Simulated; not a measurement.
# Timings for CBr3Cl: PBE, CCSD(T) and more

CBr3Cl has 5 atoms, and is taken here with a charge of +1 and with spin multiplicity 2. A run at the CCSD(T)/def2-TZVPP level (217 basis functions) took 60 s, on one NVIDIA H100 GPU and 2 threads of an AMD EPYC 7R13 (Zen 3).

Neighbour distances: C–Br 1.94 Å, C–Cl 1.75 Å. Single points, computed with an electronic-structure code. Settings: unrestricted.

| Method | Basis | Energy (hartree) | Correlation energy (hartree) | Wall time | Hardware | Notes |
| --- | --- | --- | --- | --- | --- | --- |
| PBE-D4 | def2-TZVPP (217 functions) | −8219.04033 | – | 1.9 min | 2 threads, AMD EPYC 7R13 (Zen 3) |  |
| r²SCAN-D4 | def2-TZVPP (217 functions) | −8220.31162 | – | 86 s | 2 threads, AMD EPYC 7R13 (Zen 3) |  |
| B3LYP-D4 | def2-TZVPP (217 functions) | −8220.50692 | – | 54 s | 2 threads, AMD EPYC 7R13 (Zen 3) |  |
| PBE0-D4 | def2-TZVPP (217 functions) | −8219.31862 | – | 58 s | 2 threads, AMD EPYC 7R13 (Zen 3) |  |
| ωB97M-V | def2-TZVPP (217 functions) | −8219.92473 | – | 2.2 min | 2 threads, AMD EPYC 7R13 (Zen 3) |  |
| B2PLYP | def2-TZVPP (217 functions) | −8219.08437 | – | 76 s | 2 threads, AMD EPYC 7R13 (Zen 3) | 33 frozen orbitals |
| MP2 | def2-QZVPP (394 functions) | −8216.52400 | −2.14061 | 45 s | 1 × NVIDIA H100 + 2 threads, AMD EPYC 7R13 (Zen 3) | 33 frozen orbitals |
| CCSD(T) | def2-TZVPP (217 functions) | −8215.46550 | −1.24520 | 60 s | 1 × NVIDIA H100 + 2 threads, AMD EPYC 7R13 (Zen 3) | 33 frozen orbitals |

No ratio to PBE-D4/def2-TZVPP is drawn for the higher levels, because of different hardware or settings or searches for a lower state.

The CCSD(T)/def2-TZVPP run was launched with `dft run in.yaml --threads 2 --pin off --events-out ev --progress --plain --max-ram 22528MiB --backend cuda --devices 0, --max-vram 18GiB`.

Each time is the wall time of a single run on a host shared with other jobs, which makes it rough. Other jobs may have used the GPU too. The program was a development build of December 2026, and later builds may differ in speed. Unless noted, its times include a search for a lower state from other starts. The results hold for the settings shown, and need not be converged.
